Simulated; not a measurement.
Timings for C2H3Mg: r²SCAN, CCSD(T) and more

C2H3Mg has 6 atoms, and is taken here with a charge of +1 and with spin multiplicity 1. A run at the CCSD(T)/def2-TZVPP level (136 basis functions) needed 24 s, on 1 thread of an Arm Neoverse V1. Every run below took under a minute.

Neighbour distances: Mg–C 2.50 Å, C–C 1.22 Å, Mg–H 1.65 Å, C–H 1.09 Å. Single points, run with an electronic-structure code. Each one ran with 1 thread of an Arm Neoverse V1.

Method   Basis                       Energy (hartree)  Correlation energy (hartree)  HOMO–LUMO gap (eV)  Wall time  Notes
PBE0     def2-TZVPD (136 functions)  −277.56301        –                             5.80                4.2 s      also forces
CCSD(T)  def2-TZVPP (136 functions)  −277.34405        −0.54287                      –                   24 s       3 frozen orbitals

No ratio is drawn from the two times, since the runs differ in settings.

Another geometry was used too. Neighbour distances: Mg–C 2.41 to 2.42 Å, C–C 1.21 Å, Mg–H 1.56 Å, C–H 1.07 Å. Single point, run with an electronic-structure code. Settings: def2-SVP (61 functions); no search from other starts. r²SCAN-D4 took 1.6 s on 1 thread of an Arm Neoverse V1. Result: energy −277.52592 hartree.

The CCSD(T)/def2-TZVPP run was launched with:
    dft run input.yaml --threads 1 --pin off --max-ram 2610MiB --events-out events.jsonl --progress --plain --runs-dir runs

Times are wall-clock times, each measured once on a shared host, where other jobs can slow it. The times of the program are those of a development build of December 2026. Unless noted, its times include a search for a lower state from other starts. The results hold for the settings shown, and need not be converged.
